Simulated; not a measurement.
# Ag2Cl at 3 levels of theory: results, times and hardware

Ag2Cl has 3 atoms, and is taken here with a charge of +1 and with spin multiplicity 1. A run at the PBE0-D4/def2-TZVP level (117 basis functions) finished in 1.2 s, on 4 threads of an Arm Neoverse V1.

Neighbour distances: Ag–Ag 2.72 Å, Ag–Cl 2.51 Å. Single points, computed with an electronic-structure code. Settings: def2-TZVP (117 functions); core potential. Hardware for each run: 4 threads of an Arm Neoverse V1.

| Method | Energy (hartree) | HOMO–LUMO gap (eV) | Wall time | Notes |
| --- | --- | --- | --- | --- |
| PBE-D4 | −753.81746 | 2.30 | 1.0 s | no search from other starts; started from an earlier run |
| r²SCAN-D4 | −754.04713 | 2.71 | 2.5 s | no search from other starts; started from an earlier run |
| PBE0-D4 | −753.82231 | 4.46 | 1.2 s |  |

No ratio to PBE-D4 is drawn for r²SCAN-D4 or PBE0-D4, because of different settings or a start from an earlier run.

The PBE0-D4 run was launched with `dft run in.yaml --threads 4 --pin off --events-out ev --progress --plain --max-ram 3916MiB`.

Times are wall-clock times, each measured once on a host shared with other jobs, which makes it rough. The program was a development build of December 2026, and later builds may differ in speed. Unless noted, its times include a search for a lower state from other starts. The results hold for the settings shown, and need not be converged.
